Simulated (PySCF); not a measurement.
# What OPBE and PBE0 cost for AgNH3O

AgNH3O has 6 atoms, and is taken here with a charge of +1 and with spin multiplicity 1. A run at the PBE0-D3(BJ)/def2-TZVP level (120 basis functions) took 2.7 s in PySCF, on 1 thread of an Arm Neoverse V1.

Neighbour distances: Ag–O 2.21 Å, N–O 1.41 Å, O–H 0.97 Å, N–H 1.02 Å. Single points, run with PySCF 2.14.0 (with in-house routines). Settings: def2-TZVP (120 functions); density fitting; core potential. Each run used 1 thread of an Arm Neoverse V1.

| Method | Energy (hartree) | HOMO–LUMO gap (eV) | Wall time |
| --- | --- | --- | --- |
| OPBE | −278.74559 | 2.06 | 6.1 s |
| CAM-B3LYP-D3(BJ) | −278.42927 | 6.55 | 3.3 s |
| PBE0-D3(BJ) | −278.36267 | 4.17 | 2.7 s |
| ωB97X-D3(BJ) | −278.59153 | 8.86 | 3.0 s |

On like hardware and at like settings, ωB97X-D3(BJ) took about 0.50 times as long as OPBE. A ratio under one can come from fewer iterations or a quieter host. No ratio to OPBE is drawn for PBE0-D3(BJ), because of a very short run.

Each time is the wall time of a single run on a host shared with other jobs, which makes it rough. The results hold for the settings shown, and need not be converged.
